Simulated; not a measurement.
# How long does CCSD(T) take for C4H8O2?

C4H8O2 (SMILES COC1(O)CC1) has 14 atoms, and is taken here as neutral and with spin multiplicity 1. A run at the CCSD(T)/def2-SVP level (124 basis functions) needed 28 s, on 2 threads of an Arm Neoverse V2. Every run below took under a minute.

Neighbour distances: C–O 1.39 to 1.42 Å, C–C 1.50 to 1.53 Å, O–H 0.98 Å, C–H 1.10 to 1.12 Å. Single points, computed with an electronic-structure code. Each run used 2 threads of an Arm Neoverse V2.
- MP2 (def2-TZVPP, 298 functions; 6 frozen orbitals): 10 s; energy −307.07616 hartree, correlation energy −1.15373 hartree
- CCSD(T) (def2-SVP, 124 functions; 6 frozen orbitals): 28 s; energy −306.57840 hartree, correlation energy −1.00833 hartree

No cost ratio is given, since the runs differ in settings.

Another geometry was used too. Neighbour distances: C–O 1.39 to 1.42 Å, C–C 1.50 to 1.51 Å, O–H 0.97 Å, C–H 1.08 to 1.09 Å. Single point, run with an electronic-structure code. Settings: def2-SVP (124 functions); no search from other starts. r²SCAN-D4 took 2.6 s on 2 threads of an Arm Neoverse V2. Result: energy −307.23764 hartree, HOMO–LUMO gap 7.89 eV.

The CCSD(T)/def2-SVP run was launched with `dft run input.yaml --threads 2 --pin off --max-ram 5220MiB --events-out events.jsonl --progress --plain --runs-dir runs`.

Times are wall-clock times, each measured once on a shared host, where other jobs can slow it. The program was a development build of December 2026, and later builds may differ in speed. Unless noted, its times include a search for a lower state from other starts. Results belong to these settings; their convergence is not shown here.
